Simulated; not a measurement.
# The cost of calculations on C23H30

C23H30 (SMILES c1cc2ccc1CCCCCCc1ccc(cc1)CCCCC2) has 53 atoms, and is taken here as neutral and with spin multiplicity 3, which need not be its ground state. A run at the PBE0-D4/def2-TZVP level (893 basis functions) took 11 s, on one NVIDIA H100 GPU and 4 threads of an AMD EPYC 7R13 (Zen 3). Every run below took under a minute.

Neighbour distances: C–C 1.40 to 1.54 Å, C–H 1.10 to 1.11 Å. Single points, computed with an electronic-structure code. Settings: def2-TZVP (893 functions); unrestricted; no search from other starts; density fitting. Each run used one NVIDIA H100 GPU and 4 threads of an AMD EPYC 7R13 (Zen 3).

| Method | Energy (hartree) | Wall time | Notes |
| --- | --- | --- | --- |
| PBE-D4 | −893.54982 | 11 s | started from an earlier run |
| PBE0-D4 | −893.66816 | 11 s |  |

No cost ratio is given, since the runs differ in settings.

The PBE0-D4 run was launched with `dft run in.yaml --threads 4 --pin off --events-out ev --progress --plain --max-ram 46080MiB --backend cuda --devices 0, --max-vram 37GiB`.

Times are wall-clock times, each measured once on a host shared with other jobs, which makes it rough. Other jobs may have used the GPU too. The program was a development build of December 2026, and later builds may differ in speed. Results belong to these settings; their convergence is not shown here.
